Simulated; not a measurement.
# CH8Ge2OSi: results and run times by method

CH8Ge2OSi (SMILES O=C[SiH]([GeH3])[GeH3]) has 13 atoms, and is taken here as neutral and with spin multiplicity 1. A run at the MP2/def2-TZVPP level (312 basis functions) took 47 s, on 2 threads of an Intel Xeon at 2.5 GHz (Skylake/Cascade Lake).

Neighbour distances include: Ge–Si 2.40 to 2.41 Å, Si–C 1.95 Å, C–O 1.21 Å, Ge–H 1.54 Å. Single points, run with an electronic-structure code. Each one ran with 2 threads of an Intel Xeon at 2.5 GHz (Skylake/Cascade Lake).

| Method | Basis | Energy (hartree) | Correlation energy (hartree) | Wall time | Notes |
| --- | --- | --- | --- | --- | --- |
| MP2 | def2-TZVPP (312 functions) | −4558.12141 | −1.03478 | 47 s | 25 frozen orbitals |
| CCSD(T) | def2-SVP (150 functions) | −4557.27437 | −0.95539 | 1.7 min | 25 frozen orbitals |

No ratio is drawn from the two times, since the runs differ in settings.

Another geometry was used too. Neighbour distances include: Ge–Si 2.34 to 2.35 Å, Si–C 1.92 Å, C–O 1.21 Å, Ge–H 1.49 to 1.50 Å. Single point, run with an electronic-structure code. Settings: pcseg-3 (584 functions). CAM-B3LYP took 47 s on 4 threads of an Intel Xeon Platinum 8259CL (Cascade Lake). Result: energy −4561.98599 hartree, HOMO–LUMO gap 7.95 eV.

Neighbour distances include: Ge–Si 2.34 to 2.35 Å, Si–C 1.92 Å, C–O 1.21 Å, Ge–H 1.49 to 1.50 Å. Single point, computed with an electronic-structure code. Settings: def2-SVP (150 functions); no search from other starts. r²SCAN-D4 took 6.0 s on 2 threads of an Intel Xeon at 2.5 GHz (Skylake/Cascade Lake). Result: energy −4560.80552 hartree, HOMO–LUMO gap 3.36 eV.

The MP2/def2-TZVPP run was launched with `dft run input.yaml --threads 2 --pin off --max-ram 5220MiB --events-out events.jsonl --progress --plain --runs-dir runs`.

Each time is the wall time of a single run on a shared host, where other jobs can slow it. The times of the program are those of a development build of December 2026. Unless noted, its times include a search for a lower state from other starts. The results hold for the settings shown, and need not be converged.
